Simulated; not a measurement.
# How long does PBE0 take for C2H6AsCu?

C2H6AsCu has 10 atoms, and is taken here with a charge of −1 and with spin multiplicity 2. A run at the PBE0-D4/def2-TZVPD level (230 basis functions) needed 12 s, on 4 threads of an Arm Neoverse V2, building on an earlier run.

Neighbour distances include: Cu–As 2.40 Å, Cu–C 1.93 Å, C–C 1.35 Å, As–H 1.52 Å. No bond of normal length joins C2H5AsCu and H, which come within 1.90 Å. Single points, run with an electronic-structure code. Settings: def2-TZVPD (230 functions); unrestricted; no search from other starts; started from an earlier run. Each run used 4 threads of an Arm Neoverse V2.

| Method | Energy (hartree) | Wall time |
| --- | --- | --- |
| PBE-D4 | −3955.53623 | 6.0 s |
| PBE0-D4 | −3955.59548 | 12 s |

No cost ratio is given, because of a start from an earlier run. The highest filled level lies above zero in at least one run, where the extra charge is then held only by the finite basis.

The PBE0-D4 run was launched with `dft run in.yaml --threads 4 --pin off --events-out ev --progress --plain --max-ram 3916MiB`.

Each time is the wall time of a single run on a host shared with other jobs, which makes it rough. The times of the program are those of a development build of December 2026. Results belong to these settings; their convergence is not shown here.
